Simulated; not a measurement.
# How long does CCSD(T) take for C4H8Cu?

C4H8Cu has 13 atoms, and is taken here with a charge of +1 and with spin multiplicity 1. A run at the CCSD(T)/def2-TZVP level (217 basis functions) finished in 94 s, on 4 threads of an Arm Neoverse V2, building on an earlier run. Every run below took under five minutes.

Neighbour distances: Cu–C 2.14 Å, C–C 1.36 Å, C–H 1.10 Å. Single points, computed with an electronic-structure code. Settings: def2-TZVP (217 functions); no search from other starts; started from an earlier run. Each run used 4 threads of an Arm Neoverse V2.

| Method | Energy (hartree) | Correlation energy (hartree) | HOMO–LUMO gap (eV) | Wall time | Notes |
| --- | --- | --- | --- | --- | --- |
| BLYP-D4 | −1797.60427 | – | 4.38 | 2.5 s |  |
| PBE-D4 | −1797.11538 | – | 4.31 | 2.1 s |  |
| r²SCAN-D4 | −1797.46320 | – | 4.60 | 4.0 s |  |
| HSE06-D4 | −1797.11825 | – | 6.11 | 3.1 s |  |
| LC-ωPBE | −1797.25205 | – | 11.93 | 2.5 s |  |
| PBE0-D4 | −1797.13144 | – | 6.91 | 4.5 s | also forces |
| RPA@PBE | −1796.42895 | −1.63173 | – | 4.5 s | 13 frozen orbitals |
| CCSD(T) | −1796.00291 | −1.12088 | – | 94 s | 13 frozen orbitals |

No ratio to PBE-D4 is drawn for the higher levels, because of different settings or a start from an earlier run.

The CCSD(T) run was launched with `dft run in.yaml --threads 4 --pin off --events-out ev --progress --plain --max-ram 4787MiB`.

Each time is the wall time of a single run on a host shared with other jobs, which makes it rough. The times of the program are those of a development build of December 2026. Results belong to these settings; their convergence is not shown here.
